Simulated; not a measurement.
# What PBE and r²SCAN cost for Zn4SeS3

The system is a crystal of composition Zn4SeS3. A run at the r²SCAN level (8 atoms, 8×8×8 k mesh) needed 13 s, on 4 threads of an Intel Xeon 6975P-C (Granite Rapids), building on an earlier run.

Cell: 8 atoms, space group I-42m, edges of 6.753 Å, angles of 131.8°, 131.8° and 70.6°, 20.97 Å³ per atom. Single points, computed with an electronic-structure code. Settings: no spin polarisation. Each one ran with 4 threads of an Intel Xeon 6975P-C (Granite Rapids).

| Method | Basis | k mesh | Gap (eV) | Pressure (GPa) | Wall time | Notes |
| --- | --- | --- | --- | --- | --- | --- |
| PBE | PAW, 420 eV | 4×4×4 | 1.76 | 0.0 | 1.4 s | also forces and stress |
| r²SCAN | PAW, 500 eV | 8×8×8 | 2.31 | – | 13 s | started from an earlier run; also analysis of states |

No ratio is drawn from the two times, since the runs differ in settings.

The r²SCAN run was launched with `dft run input.yaml --threads 4 --pin off --max-ram 8192MiB --backend cpu --events-out ev --progress --plain --runs-dir out`.

Times are wall-clock times, each measured once on a shared host, where other jobs can slow it. The times of the program are those of a development build of December 2026. Gaps are read on the k mesh, which can miss the band edges. Results belong to these settings; their convergence is not shown here.
